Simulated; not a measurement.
# How long does CCSD(T) take for GaAlBSiH6?

GaAlBSiH6 has 10 atoms, and is taken here with a charge of +1 and with spin multiplicity 1. A run at the CCSD(T)/def2-SVP level (112 basis functions) took 9.0 s, on 2 threads of an Intel Xeon Platinum 8259CL (Cascade Lake). Every run below took under a minute.

Neighbour distances include: Ga–Si 2.77 Å, Al–Si 2.40 Å, Al–B 1.96 Å, Si–H 1.51 Å. Single points, run with an electronic-structure code. Each one ran with 2 threads of an Intel Xeon Platinum 8259CL (Cascade Lake).
- PBE0 (def2-TZVPD, 231 functions; also forces): 11 s; energy −2484.46363 hartree, HOMO–LUMO gap 4.07 eV
- MP2 (def2-TZVPP, 247 functions; 20 frozen orbitals): 9.3 s; energy −2482.55914 hartree, correlation energy −0.51457 hartree
- CCSD(T) (def2-SVP, 112 functions; 20 frozen orbitals): 9.0 s; energy −2482.09823 hartree, correlation energy −0.51829 hartree

No ratio to PBE0/def2-TZVPD is drawn for MP2/def2-TZVPP or CCSD(T)/def2-SVP, since the runs differ in settings.

The CCSD(T)/def2-SVP run was launched with `dft run input.yaml --threads 2 --pin off --max-ram 4350MiB --events-out events.jsonl --progress --plain --runs-dir runs`.

Each time is the wall time of a single run on a shared host, where other jobs can slow it. The times of the program are those of a development build of December 2026. Unless noted, its times include a search for a lower state from other starts. Results belong to these settings; their convergence is not shown here.
